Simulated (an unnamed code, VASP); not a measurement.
# B33N31: PBEsol and HSE06

The system is a supercell of composition B33N31 with a charge of −2 per cell. A run at the HSE06 level (64 atoms, 1×1×1 shifted k mesh) needed 47 s in the unnamed code, on 7 threads of an Arm Neoverse V2.

Cell: 64 atoms, edges of 7.212 Å, angles of 90°, 5.86 Å³ per atom. Single point with forces, populations and analysis of states, run with the unnamed code. Settings: plane waves to 420 eV with PAW; a 1×1×1 shifted k mesh; no spin polarisation; symmetry off. HSE06 took 47 s on 7 threads of an Arm Neoverse V2. Result: gap 4.93 eV, largest force 0.070 eV/Å.

The cell is the same as above. Single point with forces and stress, computed with VASP 6.6.1. Settings: plane waves to 520 eV with PAW (B, N); a 1×1×1 shifted k mesh; no spin polarisation; symmetry off. PBEsol result: largest force 0.231 eV/Å.

The HSE06 run was launched with `dft run in.yaml --threads 7 --pin off --max-ram 13300MiB --runs-dir r --events-out ev --progress --plain`.

Times are wall-clock times, each measured once on a host shared with other jobs, which makes it rough. The unnamed code was a development build of December 2026, and later builds may differ in speed. Gaps lie between the cell's highest filled and lowest empty level on the k mesh. The 1×1×1 mesh is coarse, and a denser one would cost more. The results hold for the settings shown, and need not be converged.
